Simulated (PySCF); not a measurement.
# What BHandHLYP and PBE0 cost for C4H8NS

C4H8NS (SMILES CN(C)C=C[S-]) has 14 atoms, and is taken here with a charge of −1 and with spin multiplicity 1. A TDDFT calculation at the PBE0/def2-SVPD level (191 basis functions) needed 59 s in PySCF, on 1 thread of an AMD EPYC 7571.

Neighbour distances: C–S 1.71 Å, C–N 1.44 to 1.45 Å, C–C 1.34 Å, C–H 1.08 to 1.10 Å. TDDFT calculations with polarisability, computed with PySCF 2.14.0 (with in-house routines). Settings: def2-SVPD (191 functions); density fitting. Hardware for each run: 1 thread of an AMD EPYC 7571.

| Method | Lowest singlet excitation (eV) | HOMO–LUMO gap (eV) | Wall time | Notes |
| --- | --- | --- | --- | --- |
| BHandHLYP | 3.27 | 4.83 | 47 s | 3 singlets |
| PBE0 | 2.82 | 3.58 | 59 s | 6 singlets and 2 triplets |

No cost ratio is given, since the runs differ in settings.

Times are wall-clock times, each measured once on a shared host, where other jobs can slow it. The results hold for the settings shown, and need not be converged.
